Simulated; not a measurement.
# C2H6BrGaO: results and run times by method

C2H6BrGaO (SMILES [CH3][Ga]([OH])[CH2]Br) has 11 atoms, and is taken here as neutral and with spin multiplicity 1. A run at the CCSD(T)/def2-SVP level (136 basis functions) finished in 36 s, on 2 threads of an Intel Xeon Platinum 8259CL (Cascade Lake). Every run below took under a minute.

Neighbour distances include: C–Br 1.99 Å, Ga–O 1.80 Å, Ga–C 1.96 to 2.00 Å, O–H 0.97 Å. Single points, computed with an electronic-structure code. Each one ran with 2 threads of an Intel Xeon Platinum 8259CL (Cascade Lake).

| Method | Basis | Energy (hartree) | Correlation energy (hartree) | Wall time | Notes |
| --- | --- | --- | --- | --- | --- |
| MP2 | def2-TZVPP (273 functions) | −4650.96080 | −1.10199 | 12 s | 21 frozen orbitals |
| CCSD(T) | def2-SVP (136 functions) | −4650.08181 | −0.97358 | 36 s | 21 frozen orbitals |

No ratio is drawn from the two times, since the runs differ in settings.

The CCSD(T)/def2-SVP run was launched with `dft run input.yaml --threads 2 --pin off --max-ram 5220MiB --events-out events.jsonl --progress --plain --runs-dir runs`.

Each time is the wall time of a single run on a shared host, where other jobs can slow it. The program was a development build of December 2026, and later builds may differ in speed. Unless noted, its times include a search for a lower state from other starts. The results hold for the settings shown, and need not be converged.
